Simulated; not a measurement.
# How long does r²SCAN take for InPb26Se27?

The system is a supercell of composition InPb26Se27 with a charge of +1 per cell. A run at the r²SCAN level (54 atoms, 2×2×2 k mesh) took 97 s, on 4 threads of an Intel Xeon 6975P-C (Granite Rapids). Every run below took under ten minutes.

Starting cell: 54 atoms, edges of 12.985 Å, angles of 60°, 28.67 Å³ per atom. Relaxation of the atoms, computed with an electronic-structure code. Further output: populations and field gradients. Settings: plane waves to 420 eV with PAW; a 2×2×2 k mesh; no spin polarisation. PBE took 6.0 min on 4 threads of an Arm Neoverse V1. Result: gap 0.22 eV.

Cell: 54 atoms, edges of 12.985 Å, angles of 60°, 28.67 Å³ per atom. Its atoms' positions may differ from those above. Single point with forces, stress, populations, fields on a grid and field gradients, run with an electronic-structure code. Settings: plane waves to 500 eV with PAW; a 2×2×2 k mesh; no spin polarisation. r²SCAN took 97 s on 4 threads of an Intel Xeon 6975P-C (Granite Rapids). Result: gap 0.44 eV, largest force 0.092 eV/Å.

The r²SCAN run was launched with `dft run input.yaml --threads 4 --pin off --max-ram 10240MiB --backend cpu --events-out ev --progress --plain --runs-dir out`.

Times are wall-clock times, each measured once on a host shared with other jobs, which makes it rough. The times of the program are those of a development build of December 2026. Gaps lie between the cell's highest filled and lowest empty level on the k mesh. Results belong to these settings; their convergence is not shown here.
